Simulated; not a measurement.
# The cost of calculations on Si2NH6

Si2NH6 (SMILES [SiH2]=[NH+][SiH3]) has 9 atoms, and is taken here with a charge of +1 and with spin multiplicity 3, which need not be its ground state. A run at the PBE0/def2-TZVPD level (177 basis functions) finished in 12 s, on 1 thread of an Arm Neoverse V1. Every run below took under a minute.

Neighbour distances: Si–N 1.65 to 1.84 Å, Si–H 1.47 to 1.48 Å, N–H 1.03 Å. Single point, computed with an electronic-structure code. Settings: def2-TZVPD (177 functions); unrestricted. PBE0 took 12 s on 1 thread of an Arm Neoverse V1. Result: energy −636.66013 hartree.

Another geometry was used too. Neighbour distances: Si–N 1.67 to 1.85 Å, Si–H 1.45 to 1.46 Å, N–H 1.02 Å. Single point, computed with an electronic-structure code. Settings: def2-SVP (80 functions); unrestricted; no search from other starts. r²SCAN-D4 took 4.5 s on 1 thread of an Arm Neoverse V1. Result: energy −636.62293 hartree.

The PBE0/def2-TZVPD run was launched with `dft run input.yaml --threads 1 --pin off --max-ram 2610MiB --events-out events.jsonl --progress --plain --runs-dir runs`.

Times are wall-clock times, each measured once on a host shared with other jobs, which makes it rough. The program was a development build of December 2026, and later builds may differ in speed. Unless noted, its times include a search for a lower state from other starts. The results hold for the settings shown, and need not be converged.
